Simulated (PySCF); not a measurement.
How long does PBE0 take for C5H4Cl2O2?

C5H4Cl2O2 (SMILES C#CC(=O)OCC(Cl)Cl) has 13 atoms, and is taken here as neutral and with spin multiplicity 1. An NMR calculation at the PBE0/pcSseg-1 level (187 basis functions) finished in 47 s in PySCF, on 1 thread of an Arm Neoverse N1. Every run below took under a minute.

Neighbour distances: C–Cl 1.77 to 1.78 Å, C–O 1.20 to 1.41 Å, C–C 1.20 to 1.53 Å, C–H 1.05 to 1.10 Å. NMR calculations with field gradients, computed with PySCF 2.14.0 (with in-house routines). Settings: density fitting. Each one ran with 1 thread of an Arm Neoverse N1.

Method  Basis                     Mean C shielding (ppm)  Mean H shielding (ppm)  HOMO–LUMO gap (eV)  Wall time  Notes
BP86    STO-3G (57 functions)     160.3                   29.17                   4.18                17 s       also a triplet excitation
PBE0    pcSseg-1 (187 functions)  91.3                    27.31                   6.86                47 s

No ratio is drawn from the two times, since the runs differ in settings.

Each time is the wall time of a single run on a shared host, where other jobs can slow it. The results hold for the settings shown, and need not be converged.
